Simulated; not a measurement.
# Au2Si3: results and run times by method

Au2Si3 has 5 atoms, and is taken here with a charge of −1 and with spin multiplicity 2. A run at the CCSD(T)/def2-SVPD level (142 basis functions) took 78 s, on 4 threads of an Intel Xeon 6975P-C (Granite Rapids), building on an earlier run. Every run below took under five minutes.

Neighbour distances: Au–Au 3.02 Å, Au–Si 2.50 Å, Si–Si 2.34 Å. Single points, run with an electronic-structure code. Settings: unrestricted; no search from other starts; core potential; started from an earlier run. Each run used 4 threads of an Intel Xeon 6975P-C (Granite Rapids).

| Method | Basis | Energy (hartree) | Correlation energy (hartree) | Wall time | Notes |
| --- | --- | --- | --- | --- | --- |
| PBE-D4 | def2-TZVPD (215 functions) | −1139.75572 | – | 4.5 s | also forces |
| r²SCAN-D4 | def2-TZVPD (215 functions) | −1140.12196 | – | 11 s |  |
| B3LYP-D4 | def2-TZVPD (215 functions) | −1140.23329 | – | 8.5 s |  |
| HSE06-D4 | def2-TZVPD (215 functions) | −1139.69108 | – | 7.5 s |  |
| PBE0-D4 | def2-TZVPD (215 functions) | −1139.70900 | – | 7.5 s |  |
| MP2 | def2-TZVPD (215 functions) | −1137.68926 | −1.30472 | 19 s | 15 frozen orbitals |
| CCSD(T) | def2-SVPD (142 functions) | −1137.17688 | −1.10079 | 78 s | 15 frozen orbitals |

No ratio to PBE-D4/def2-TZVPD is drawn for the higher levels, since the runs differ in settings. ⟨S²⟩ of the unrestricted determinant reaches 0.96, against 0.75 for a pure spin state.

The CCSD(T)/def2-SVPD run was launched with `dft run in.yaml --threads 4 --pin off --events-out ev --progress --plain --max-ram 4787MiB`.

Each time is the wall time of a single run on a host shared with other jobs, which makes it rough. The program was a development build of December 2026, and later builds may differ in speed. The results hold for the settings shown, and need not be converged.
